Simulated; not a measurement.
What MP2 and CCSD(T) cost for InSi2H5S

InSi2H5S has 9 atoms, and is taken here as neutral and with spin multiplicity 1. A run at the CCSD(T)/def2-SVP level (105 basis functions) needed 6.9 s, on 2 threads of an Arm Neoverse V2. Every run below took under ten seconds.

Neighbour distances: In–Si 2.81 Å, Si–S 2.15 to 2.29 Å, Si–H 1.49 to 1.51 Å. Single points, computed with an electronic-structure code. Settings: core potential. Each one ran with 2 threads of an Arm Neoverse V2.

Method   Basis                       Energy (hartree)  Correlation energy (hartree)  Wall time  Notes
MP2      def2-TZVPP (246 functions)  −1168.30614       −0.70400                      7.8 s      19 frozen orbitals
CCSD(T)  def2-SVP (105 functions)    −1167.73439       −0.47982                      6.9 s      19 frozen orbitals

No cost ratio is given, since the runs differ in settings.

The CCSD(T)/def2-SVP run was launched with:
    dft run input.yaml --threads 2 --pin off --max-ram 4350MiB --events-out events.jsonl --progress --plain --runs-dir runs

Times are wall-clock times, each measured once on a shared host, where other jobs can slow it. The program was a development build of December 2026, and later builds may differ in speed. Unless noted, its times include a search for a lower state from other starts. Results belong to these settings; their convergence is not shown here.
